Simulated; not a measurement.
# How long does r²SCAN take for CH3F3GeSi?

CH3F3GeSi (SMILES C[Si](F)=[Ge]([F])[F]) has 9 atoms, and is taken here as neutral and with spin multiplicity 1. A run at the r²SCAN-D4/def2-SVP level (121 basis functions) needed 1.9 s, on 2 threads of an Intel Xeon 6975P-C (Granite Rapids). Every run below took under ten seconds.

Neighbour distances include: Ge–Si 2.65 Å, Ge–F 1.84 to 1.88 Å, Si–F 1.64 Å, Si–C 1.91 Å. Single points, run with an electronic-structure code. Each one ran with 2 threads of an Intel Xeon 6975P-C (Granite Rapids).

| Method | Basis | Energy (hartree) | HOMO–LUMO gap (eV) | Wall time | Notes |
| --- | --- | --- | --- | --- | --- |
| r²SCAN-D4 | def2-SVP (121 functions) | −2705.22998 | 2.53 | 1.9 s | no search from other starts |
| HF | STO-3G (50 functions) | −2670.57788 | – | 0.32 s |  |

No ratio is drawn from the two times, since the runs differ in settings.

The r²SCAN-D4/def2-SVP run was launched with `dft run input.yaml --threads 2 --pin off --max-ram 4350MiB --events-out events.jsonl --progress --plain --runs-dir runs`.

Times are wall-clock times, each measured once on a shared host, where other jobs can slow it. The program was a development build of December 2026, and later builds may differ in speed. Unless noted, its times include a search for a lower state from other starts. Results belong to these settings; their convergence is not shown here.
